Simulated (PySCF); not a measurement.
# The cost of calculations on C3H4F3GeNO

C3H4F3GeNO (SMILES [H]N=[CH][GeH2][C](=O)C(F)(F)F) has 13 atoms, and is taken here as neutral and with spin multiplicity 1. An NMR calculation at the PBE0/pcSseg-1 level (197 basis functions) finished in 43 s in PySCF, on 1 thread of an Arm Neoverse V1. Every run below took under a minute.

Neighbour distances include: Ge–C 1.98 to 2.01 Å, C–F 1.32 to 1.35 Å, C–O 1.20 Å, C–N 1.24 Å. NMR calculations, computed with PySCF 2.14.0 (with in-house routines). Settings: pcSseg-1 (197 functions); density fitting. Hardware for each run: 1 thread of an Arm Neoverse V1.

| Method | Mean C shielding (ppm) | Mean H shielding (ppm) | HOMO–LUMO gap (eV) | Wall time | Notes |
| --- | --- | --- | --- | --- | --- |
| BHandHLYP | 12.7 | 24.05 | 7.41 | 29 s |  |
| PBE0 | 12.2 | 23.73 | 4.90 | 43 s | also field gradients, a triplet excitation and fields on a grid |

No cost ratio is given, since the runs differ in settings.

Times are wall-clock times, each measured once on a host shared with other jobs, which makes it rough. The results hold for the settings shown, and need not be converged.
